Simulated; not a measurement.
Sn2Se2: results and run times by method

Sn2Se2 has 4 atoms, and is taken here as neutral and with spin multiplicity 3, which need not be its ground state. A run at the CCSD(T)/def2-SVP level (116 basis functions) finished in 72 s, on 4 threads of an Arm Neoverse V1, building on an earlier run.

Neighbour distances: Sn–Se 2.61 Å. Single points, run with an electronic-structure code. Settings: unrestricted; no search from other starts; core potential; started from an earlier run. Each run used 4 threads of an Arm Neoverse V1.

Method     Basis                      Energy (hartree)  Correlation energy (hartree)  Wall time  Notes
PBE-D4     def2-TZVP (196 functions)  −5231.13075       –                             5.5 s
r²SCAN-D4  def2-TZVP (196 functions)  −5231.97752       –                             12 s
BHLYP-D4   def2-TZVP (196 functions)  −5231.67274       –                             28 s
LC-ωPBE    def2-TZVP (196 functions)  −5231.18554       –                             12 s
PBE0-D4    def2-TZVP (196 functions)  −5231.28419       –                             12 s
MP2        def2-TZVP (196 functions)  −5227.62539       −1.11723                      15 s       26 frozen orbitals
CCSD(T)    def2-SVP (116 functions)   −5226.56965       −0.67270                      72 s       26 frozen orbitals

No ratio to PBE-D4/def2-TZVP is drawn for the higher levels, because of different settings or a start from an earlier run.

The CCSD(T)/def2-SVP run was launched with:
    dft run in.yaml --threads 4 --pin off --events-out ev --progress --plain --max-ram 4787MiB

Each time is the wall time of a single run on a shared host, where other jobs can slow it. The times of the program are those of a development build of December 2026. The results hold for the settings shown, and need not be converged.
